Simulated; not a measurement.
# Timings for CClF2Si: HF and r²SCAN

CClF2Si (SMILES F[C+]=[Si](F)Cl) has 5 atoms, and is taken here with a charge of +1 and with spin multiplicity 1. A run at the r²SCAN-D4/def2-SVP level (78 basis functions) took 1.2 s, on 1 thread of an Intel Xeon 6975P-C (Granite Rapids). Every run below took under ten seconds.

Neighbour distances: Si–Cl 1.92 Å, Si–F 1.58 Å, Si–C 1.87 Å, C–F 1.26 Å. Single points, computed with an electronic-structure code. Hardware for each run: 1 thread of an Intel Xeon 6975P-C (Granite Rapids).

| Method | Basis | Energy (hartree) | HOMO–LUMO gap (eV) | Wall time | Notes |
| --- | --- | --- | --- | --- | --- |
| r²SCAN-D4 | def2-SVP (78 functions) | −986.51574 | 1.10 | 1.2 s | no search from other starts |
| HF | STO-3G (33 functions) | −973.34637 | – | 0.14 s |  |

No cost ratio is given, since the runs differ in settings.

The r²SCAN-D4/def2-SVP run was launched with `dft run input.yaml --threads 1 --pin off --max-ram 2610MiB --events-out events.jsonl --progress --plain --runs-dir runs`.

Each time is the wall time of a single run on a host shared with other jobs, which makes it rough. The times of the program are those of a development build of December 2026. Unless noted, its times include a search for a lower state from other starts. Results belong to these settings; their convergence is not shown here.
